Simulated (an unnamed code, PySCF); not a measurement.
# C3H3FSe: results and run times by method

C3H3FSe (SMILES FC1=CC[Se]1) has 8 atoms, and is taken here as neutral and with spin multiplicity 1. A TDDFT calculation at the CAM-B3LYP/def2-SVPD level (148 basis functions) finished in PySCF, on 1 thread of an Arm Neoverse N1.

Neighbour distances: C–Se 1.92 to 2.00 Å, C–F 1.32 Å, C–C 1.33 to 1.50 Å, C–H 1.07 to 1.09 Å. Single points, computed with the unnamed code. Each run used 2 threads of an Intel Xeon at 2.5 GHz (Skylake/Cascade Lake).
- r²SCAN-D4 (def2-SVP, 103 functions; no search from other starts): 3.3 s; energy −2616.88630 hartree
- HF (STO-3G, 41 functions): 0.62 s; energy −2585.49761 hartree

No ratio is drawn from the two times, since the runs differ in settings.

Neighbour distances: C–Se 1.92 to 2.00 Å, C–F 1.32 Å, C–C 1.33 to 1.50 Å, C–H 1.07 to 1.09 Å. TDDFT calculation with polarisability, run with PySCF 2.14.0 (with in-house routines). Settings: def2-SVPD (148 functions); density fitting; CAM-B3LYP (8 singlets and 3 triplets) on 1 thread of an Arm Neoverse N1. Result: lowest singlet excitation 3.64 eV, HOMO–LUMO gap 7.57 eV.

The r²SCAN-D4/def2-SVP run was launched with `dft run input.yaml --threads 2 --pin off --max-ram 4350MiB --events-out events.jsonl --progress --plain --runs-dir runs`.

Each time is the wall time of a single run on a shared host, where other jobs can slow it. The times of the unnamed code are those of a development build of December 2026. Unless noted, its times include a search for a lower state from other starts. Results belong to these settings; their convergence is not shown here.
